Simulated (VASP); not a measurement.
# K: results and run times by method

The system is a crystal of composition K. A run at the r²SCAN level (4 atoms, 4×4×4 k mesh) needed 21 min in VASP, with 1 MPI rank on an AMD EPYC 7R13 (Zen 3).

Cell: 4 atoms, space group Cmce, edges of 7.127, 7.127 and 7.253 Å, angles of 90°, 90° and 118.9°, 80.63 Å³ per atom. Single points with forces and stress, computed with VASP 6.6.1. Settings: plane waves to 520 eV with PAW (K_sv); a 4×4×4 k mesh; no spin polarisation.

| Method | Gap (eV) | Pressure (GPa) | Largest force (eV/Å) | Wall time | Hardware |
| --- | --- | --- | --- | --- | --- |
| PBEsol | none | 0.1 | 0.038 | 2.9 min | 1 MPI rank, Intel Xeon Platinum 8488C (Sapphire Rapids) |
| r²SCAN | none | 0.2 | 0.022 | 21 min | 1 MPI rank, AMD EPYC 7R13 (Zen 3) |

No ratio is drawn from the two times, since the runs differ in hardware and settings. The time of r²SCAN includes a first step with PBE, which took 97 s.

Each step of the r²SCAN run was launched with `mpirun -np 1 vasp_std > vasp.out`.

Times are wall-clock times, each measured once on a shared host, where other jobs can slow it. Results belong to these settings; their convergence is not shown here.
